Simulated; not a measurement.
# Ca2ZrSe4: results and run times by method

The system is a crystal of composition Ca2ZrSe4. A run at the r²SCAN level (7 atoms, 6×10×6 k mesh) needed 3.3 min, on 1 thread of an Arm Neoverse V1.

Cell: 7 atoms, space group P2/m, edges of 6.820, 4.074 and 7.047 Å, angles of 90°, 106.8° and 90°, 26.78 Å³ per atom. Single points with forces and stress, run with an electronic-structure code. Settings: a 6×10×6 k mesh; no spin polarisation. Each one ran with 1 thread of an Arm Neoverse V1.
- PBE (plane waves to 420 eV with PAW; also bands on a path, DOS, Bader charges and populations): 6.4 min; gap 0.08 eV, pressure 0.0 GPa, largest force 0.004 eV/Å
- r²SCAN (plane waves to 500 eV with PAW): 3.3 min; gap 0.37 eV, pressure −0.6 GPa, largest force 0.079 eV/Å

No cost ratio is given, since the runs differ in settings.

The r²SCAN run was launched with `dft run input.yaml --threads 1 --pin off --max-ram 2560MiB --backend cpu --events-out ev --progress --plain --runs-dir out`.

Times are wall-clock times, each measured once on a shared host, where other jobs can slow it. The program was a development build of December 2026, and later builds may differ in speed. Gaps are read on the k mesh, which can miss the band edges. The results hold for the settings shown, and need not be converged.
